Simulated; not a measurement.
Timings for In4Bi3As: PBE, HSE06 and more

The system is a crystal of composition In4Bi3As. A run at the HSE06 level (8 atoms, 2×2×2 k mesh) finished in 44 s, on one NVIDIA H100 GPU and 2 threads of an AMD EPYC 7R13 (Zen 3). Every run below took under five minutes.

Cell: 8 atoms, space group P-43m, edges of 6.595 Å, angles of 90°, 35.85 Å³ per atom. Single points with forces, stress and bands on a path, computed with an electronic-structure code. Settings: no spin polarisation.

Method  Basis        k mesh  Gap (eV)  Pressure (GPa)  Largest force (eV/Å)  Wall time  Hardware                                            Notes
PBE     PAW, 420 eV  4×4×4   none      1.5             0.020                 24 s       2 threads, AMD EPYC 7R13 (Zen 3)
r²SCAN  PAW, 500 eV  4×4×4   none      0.0             0.000                 18 s       2 threads, AMD EPYC 7R13 (Zen 3)                    also fields on a grid
HSE06   PAW, 420 eV  2×2×2   none      0.4             0.012                 44 s       1 × NVIDIA H100 + 2 threads, AMD EPYC 7R13 (Zen 3)  also fields on a grid

No ratio to PBE is drawn for r²SCAN or HSE06, since the runs differ in hardware or settings.

Starting cell: 8 atoms, space group P-43m, edges of 6.687 Å, angles of 90°, 37.38 Å³ per atom. Relaxation of cell and atoms, computed with an electronic-structure code. Settings: plane waves to 500 eV with PAW; a 4×4×4 k mesh; no spin polarisation. r²SCAN took 72 s on 2 threads of an AMD EPYC 7R13 (Zen 3). Result: relaxed volume 35.85 Å³/atom, no gap.

The r²SCAN (relaxation) run was launched with:
    dft run input.yaml --threads 2 --pin off --max-ram 29491MiB --backend cpu --events-out ev --progress --plain --runs-dir out

Times are wall-clock times, each measured once on a shared host, where other jobs can slow it. Other jobs may have used the GPU too. The program was a development build of December 2026, and later builds may differ in speed. The 2×2×2 mesh is coarse, and a denser one would cost more. The results hold for the settings shown, and need not be converged.
